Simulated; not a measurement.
# Timings for C3H3ClF2: BLYP, CCSD(T) and more

C3H3ClF2 (SMILES C=CC(F)(F)Cl) has 9 atoms, and is taken here as neutral and with spin multiplicity 1. A run at the CCSD(T)/def2-TZVPP level (239 basis functions) finished in 3.1 min, on 4 threads of an Arm Neoverse V1. Every run below took under five minutes.

Neighbour distances: C–Cl 1.78 Å, C–F 1.34 Å, C–C 1.32 to 1.49 Å, C–H 1.08 Å. Single points, computed with an electronic-structure code. Each one ran with 4 threads of an Arm Neoverse V1.

| Method | Basis | Energy (hartree) | Correlation energy (hartree) | HOMO–LUMO gap (eV) | Dipole (D) | Wall time | Notes |
| --- | --- | --- | --- | --- | --- | --- | --- |
| BLYP-D4 | def2-TZVPP (239 functions) | −776.08321 | – | 5.27 | – | 1.9 s |  |
| revPBE-D4 | def2-TZVPP (239 functions) | −775.97151 | – | 5.33 | – | 1.8 s |  |
| B97M-V | def2-TZVPP (239 functions) | −775.94706 | – | 5.87 | – | 9.0 s |  |
| r²SCAN-D4 | def2-TZVPP (239 functions) | −775.95667 | – | 5.76 | 2.19 | 4.5 s | also forces |
| CAM-B3LYP-D4 | def2-TZVPP (239 functions) | −776.04651 | – | 10.08 | – | 3.3 s |  |
| HSE06-D4 | def2-TZVPP (239 functions) | −775.63656 | – | 6.77 | – | 3.1 s |  |
| PBE0-D4 | def2-TZVPP (239 functions) | −775.65903 | – | 7.56 | – | 3.3 s |  |
| PBE-QIDH | def2-TZVPP (239 functions) | −775.52544 | – | – | – | 5.5 s | 10 frozen orbitals |
| MP2 | def2-QZVPP (445 functions) | −775.13689 | −1.26339 | – | – | 25 s | 10 frozen orbitals |
| RPA@PBE | def2-TZVPP (239 functions) | −775.59520 | −1.81930 | – | – | 5.5 s | 10 frozen orbitals |
| CCSD(T) | def2-TZVPP (239 functions) | −775.09261 | −1.24531 | – | – | 3.1 min | 10 frozen orbitals |

With matching settings and hardware, PBE-QIDH/def2-TZVPP took about 3.0 times as long as BLYP-D4/def2-TZVPP, RPA@PBE/def2-TZVPP about 3.0 times and CCSD(T)/def2-TZVPP about 100 times. No ratio to BLYP-D4/def2-TZVPP is drawn for r²SCAN-D4/def2-TZVPP or MP2/def2-QZVPP, since the runs differ in settings.

Each time is the wall time of a single run on a shared host, where other jobs can slow it. The times of the program are those of a development build of December 2026. Unless noted, its times include a search for a lower state from other starts. The results hold for the settings shown, and need not be converged.
